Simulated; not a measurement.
# What PBE and HSE06 cost for MoSi127

The system is a supercell of composition MoSi127 with a charge of +1 per cell. A run at the HSE06 level (128 atoms, 1×1×1 shifted k mesh) needed 1.7 min, on one NVIDIA H100 GPU and 4 threads of an AMD EPYC 7R13 (Zen 3), building on an earlier run.

Cell: 128 atoms, edges of 15.471 Å, angles of 60°, 20.46 Å³ per atom. Single points with forces, run with an electronic-structure code. Settings: spin-polarised; total moment held. Each run used one NVIDIA H100 GPU and 4 threads of an AMD EPYC 7R13 (Zen 3).
- PBE (plane waves to 420 eV with PAW (an earlier set); 1×1×1 shifted mesh; started from an earlier run): 5.3 s; gap 0.02 eV, largest force 0.029 eV/Å, net moment 1.00 μB
- r²SCAN (plane waves to 500 eV with PAW (an earlier set); 2×2×2 shifted mesh): 78 s; no gap, largest force 0.189 eV/Å, net moment 1.00 μB
- HSE06 (plane waves to 420 eV with PAW (an earlier set); 1×1×1 shifted mesh; started from an earlier run; also populations, field gradients and analysis of states): 1.7 min; largest force 0.173 eV/Å

No ratio to PBE is drawn for r²SCAN or HSE06, since the runs differ in settings. At one k point in this cell, the results of HSE06 may be off.

Each time is the wall time of a single run on a shared host, where other jobs can slow it. Other jobs may have used the GPU too. The program was a development build of December 2026, and later builds may differ in speed. With spin, its times can include a search for a lower state. Gaps lie between the cell's highest filled and lowest empty level on the k mesh. The results hold for the settings shown, and need not be converged.
